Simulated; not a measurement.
# InAsH3F3: results and run times by method

InAsH3F3 has 8 atoms, and is taken here with a charge of +1 and with spin multiplicity 2. A run at the B3LYP/ANO-RCC-VTZP level (243 basis functions) finished in 71 s, on 4 threads of an AMD EPYC 7B13 (Zen 3). Every run below took under five minutes.

Neighbour distances: In–As 2.79 Å, In–F 1.94 Å, As–H 1.50 Å. Single point with forces, run with an electronic-structure code. Settings: def2-SVP (115 functions); unrestricted; core potential. BHLYP-D4 took 28 s on 1 thread of an Arm Neoverse V2. Result: energy −2726.24819 hartree.

Another geometry was used too. Neighbour distances: In–As 2.76 Å, In–F 1.94 Å, As–H 1.50 Å. Single point, run with an electronic-structure code. Settings: ANO-RCC-VTZP (243 functions); unrestricted. B3LYP took 71 s on 4 threads of an AMD EPYC 7B13 (Zen 3). Result: energy −8443.23310 hartree.

The B3LYP/ANO-RCC-VTZP run was launched with `dft run in.yaml --threads 4 --pin off --events-out ev --progress --plain --max-ram 10444MiB`.

Each time is the wall time of a single run on a shared host, where other jobs can slow it. The times of the program are those of a development build of December 2026. Unless noted, its times include a search for a lower state from other starts. The results hold for the settings shown, and need not be converged.
